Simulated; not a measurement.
NH2SeOF: results and run times by method

NH2SeOF (SMILES N=[Se](O)F) has 6 atoms, and is taken here as neutral and with spin multiplicity 1. A run at the CCSD(T)/def2-TZVP level (153 basis functions) took 59 s, on 2 threads of an Arm Neoverse V1.

Neighbour distances include: Se–F 1.82 Å, Se–O 1.76 Å, N–Se 1.66 Å, O–H 0.97 Å. Single points, computed with an electronic-structure code. Each run used 2 threads of an Arm Neoverse V1.

Method   Basis                       Energy (hartree)  Correlation energy (hartree)  HOMO–LUMO gap (eV)  Dipole (D)  Wall time  Notes
PBE0     def2-TZVPD (192 functions)  −2632.09959       –                             6.46                2.11        5.1 s      also forces
CCSD(T)  def2-TZVP (153 functions)   −2630.79501       −1.03327                      –                   –           59 s       12 frozen orbitals

No cost ratio is given, since the runs differ in settings.

Another geometry was used too. Neighbour distances include: Se–F 1.95 Å, Se–O 1.75 Å, N–Se 1.62 Å, O–H 0.96 Å. Single point, computed with an electronic-structure code. Settings: def2-SVP (84 functions); no search from other starts. r²SCAN-D4 took 1.6 s on 2 threads of an Arm Neoverse V1. Result: energy −2631.90079 hartree.

The CCSD(T)/def2-TZVP run was launched with:
    dft run input.yaml --threads 2 --pin off --max-ram 4350MiB --events-out events.jsonl --progress --plain --runs-dir runs

Each time is the wall time of a single run on a shared host, where other jobs can slow it. The program was a development build of December 2026, and later builds may differ in speed. Unless noted, its times include a search for a lower state from other starts. The results hold for the settings shown, and need not be converged.
